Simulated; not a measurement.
# The cost of calculations on NaBH2O2

NaBH2O2 has 6 atoms, and is taken here as neutral and with spin multiplicity 1. A run at the CCSD(T)/def2-TZVPP level (153 basis functions) took 64 s, on 1 thread of an Intel Xeon at 2.5 GHz (Skylake/Cascade Lake).

Neighbour distances include: Na–O 2.05 Å, Na–B 2.56 Å, B–O 1.31 to 1.39 Å, Na–H 2.36 Å. Single points, run with an electronic-structure code. Hardware for each run: 1 thread of an Intel Xeon at 2.5 GHz (Skylake/Cascade Lake).
- PBE0 (def2-TZVPD, 170 functions; also forces): 12 s; energy −338.69805 hartree, HOMO–LUMO gap 4.73 eV, dipole 8.51 D
- CCSD(T) (def2-TZVPP, 153 functions; 4 frozen orbitals): 64 s; energy −338.42585 hartree, correlation energy −0.79682 hartree

No cost ratio is given, since the runs differ in settings.

The CCSD(T)/def2-TZVPP run was launched with `dft run input.yaml --threads 1 --pin off --max-ram 2610MiB --events-out events.jsonl --progress --plain --runs-dir runs`.

Each time is the wall time of a single run on a host shared with other jobs, which makes it rough. The times of the program are those of a development build of December 2026. Unless noted, its times include a search for a lower state from other starts. Results belong to these settings; their convergence is not shown here.
